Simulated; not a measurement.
# How long does CCSD(T) take for CBLi?

CBLi (SMILES [Li][C]#B) has 3 atoms, and is taken here as neutral and with spin multiplicity 3, which need not be its ground state. A run at the CCSD(T)/def2-QZVPP level (149 basis functions) took 29 s, on 1 thread of an Intel Xeon Platinum 8488C (Sapphire Rapids). Every run below took under a minute.

Neighbour distances: B–C 1.40 Å, Li–C 1.88 Å. Single points, run with an electronic-structure code. Settings: unrestricted. Each one ran with 1 thread of an Intel Xeon Platinum 8488C (Sapphire Rapids).
- PBE0 (def2-TZVPD, 91 functions; also forces): 2.3 s; energy −70.18198 hartree, dipole 6.53 D
- CCSD(T) (def2-QZVPP, 149 functions; 2 frozen orbitals): 29 s; energy −70.13167 hartree, correlation energy −0.27768 hartree

No cost ratio is given, since the runs differ in settings.

The CCSD(T)/def2-QZVPP run was launched with `dft run input.yaml --threads 1 --pin off --max-ram 2610MiB --events-out events.jsonl --progress --plain --runs-dir runs`.

Each time is the wall time of a single run on a shared host, where other jobs can slow it. The program was a development build of December 2026, and later builds may differ in speed. Unless noted, its times include a search for a lower state from other starts. Results belong to these settings; their convergence is not shown here.
